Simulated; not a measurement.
# B2H4O4 at 3 levels of theory: results, times and hardware

B2H4O4 has 10 atoms, and is taken here as neutral and with spin multiplicity 3, which need not be its ground state. A run at the PBE0-D4/def2-TZVP level (210 basis functions) needed 7.5 s, on 2 threads of an AMD EPYC 7R13 (Zen 3).

Neighbour distances: B–O 1.37 to 1.38 Å, B–B 1.73 Å, O–H 0.97 to 0.98 Å. Single points, run with an electronic-structure code. Settings: def2-TZVP (210 functions); unrestricted; no search from other starts. Each run used 2 threads of an AMD EPYC 7R13 (Zen 3).

| Method | Energy (hartree) | Wall time | Notes |
| --- | --- | --- | --- |
| PBE-D4 | −352.79901 | 6.5 s | started from an earlier run |
| r²SCAN-D4 | −353.01257 | 8.0 s | started from an earlier run |
| PBE0-D4 | −352.79652 | 7.5 s |  |

No ratio to PBE-D4 is drawn for r²SCAN-D4 or PBE0-D4, because of different settings or a start from an earlier run.

The PBE0-D4 run was launched with `dft run in.yaml --threads 2 --pin off --events-out ev --progress --plain --max-ram 32768MiB --backend cpu`.

Times are wall-clock times, each measured once on a shared host, where other jobs can slow it. The program was a development build of December 2026, and later builds may differ in speed. The results hold for the settings shown, and need not be converged.
